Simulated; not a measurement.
# Timings for ZnBNH4: PBE, CCSD(T) and more

ZnBNH4 has 7 atoms, and is taken here as neutral and with spin multiplicity 1. A run at the CCSD(T)/def2-TZVPP level (182 basis functions) took 49 s, on 2 threads of an Arm Neoverse V2. Every run below took under a minute.

Neighbour distances include: Zn–N 1.84 Å, B–N 1.39 Å, Zn–H 1.52 Å, N–H 1.01 Å. Single points, run with an electronic-structure code. Settings: def2-TZVPP (182 functions). Hardware for each run: 2 threads of an Arm Neoverse V2.
- PBE-D4: 1.8 s; energy −1861.07886 hartree
- r²SCAN-D4: 3.4 s; energy −1861.39567 hartree
- B3LYP-D4: 2.4 s; energy −1861.52943 hartree
- PBE0-D4: 2.4 s; energy −1861.10771 hartree, HOMO–LUMO gap 7.64 eV
- ωB97M-V: 8.5 s; energy −1861.32044 hartree
- CCSD(T) (11 frozen orbitals): 49 s; energy −1860.15887 hartree, correlation energy −0.83747 hartree

On like hardware and at like settings, r²SCAN-D4 took about 1.9 times as long as PBE-D4, ωB97M-V about 4.9 times and CCSD(T) about 28 times.

The CCSD(T) run was launched with `dft run in.yaml --threads 2 --pin off --events-out ev --progress --plain --max-ram 4352MiB`.

Each time is the wall time of a single run on a host shared with other jobs, which makes it rough. The program was a development build of December 2026, and later builds may differ in speed. Unless noted, its times include a search for a lower state from other starts. The results hold for the settings shown, and need not be converged.
